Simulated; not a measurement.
# B7F8: results and run times by method

B7F8 has 15 atoms, and is taken here as neutral and with spin multiplicity 2. A run at the PBE0-D4/def2-SVP level (210 basis functions) needed 20 s, on 4 threads of an Arm Neoverse V2. Every run below took under a minute.

Neighbour distances: B–F 1.35 to 1.43 Å, B–B 1.60 to 2.08 Å. Single points, computed with an electronic-structure code. Settings: def2-SVP (210 functions); unrestricted; no search from other starts. Each one ran with 4 threads of an Arm Neoverse V2.
- PBE-D4 (started from an earlier run): 9.5 s; energy −971.34976 hartree
- PBE0-D4: 20 s; energy −971.34837 hartree

No cost ratio is given, since the runs differ in settings.

The PBE0-D4 run was launched with `dft run in.yaml --threads 4 --pin off --events-out ev --progress --plain --max-ram 6963MiB`.

Times are wall-clock times, each measured once on a host shared with other jobs, which makes it rough. The times of the program are those of a development build of December 2026. Results belong to these settings; their convergence is not shown here.
